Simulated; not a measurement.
# C4H11BO: results and run times by method

C4H11BO (SMILES BC(C)(C)OC) has 17 atoms, and is taken here as neutral and with spin multiplicity 1. A run at the CCSD(T)/def2-SVP level (139 basis functions) took 34 s, on 2 threads of an Intel Xeon Platinum 8259CL (Cascade Lake). Every run below took under a minute.

Neighbour distances include: C–O 1.40 to 1.43 Å, C–C 1.53 to 1.55 Å, B–C 1.57 Å, C–H 1.10 to 1.11 Å. Single points, run with an electronic-structure code. Each one ran with 2 threads of an Intel Xeon Platinum 8259CL (Cascade Lake).
- MP2 (def2-TZVPP, 340 functions; 6 frozen orbitals): 17 s; energy −258.52132 hartree, correlation energy −1.04407 hartree
- CCSD(T) (def2-SVP, 139 functions; 6 frozen orbitals): 34 s; energy −258.13503 hartree, correlation energy −0.94683 hartree

No ratio is drawn from the two times, since the runs differ in settings.

Another geometry was used too. Neighbour distances include: C–O 1.41 to 1.43 Å, C–C 1.54 to 1.55 Å, B–C 1.59 Å, C–H 1.09 to 1.10 Å. Single point, computed with an electronic-structure code. Settings: def2-SVP (139 functions); no search from other starts. r²SCAN-D4 took 2.8 s on 2 threads of an Intel Xeon Platinum 8259CL (Cascade Lake). Result: energy −258.71550 hartree, HOMO–LUMO gap 3.87 eV.

The CCSD(T)/def2-SVP run was launched with `dft run input.yaml --threads 2 --pin off --max-ram 5220MiB --events-out events.jsonl --progress --plain --runs-dir runs`.

Times are wall-clock times, each measured once on a shared host, where other jobs can slow it. The times of the program are those of a development build of December 2026. Unless noted, its times include a search for a lower state from other starts. The results hold for the settings shown, and need not be converged.
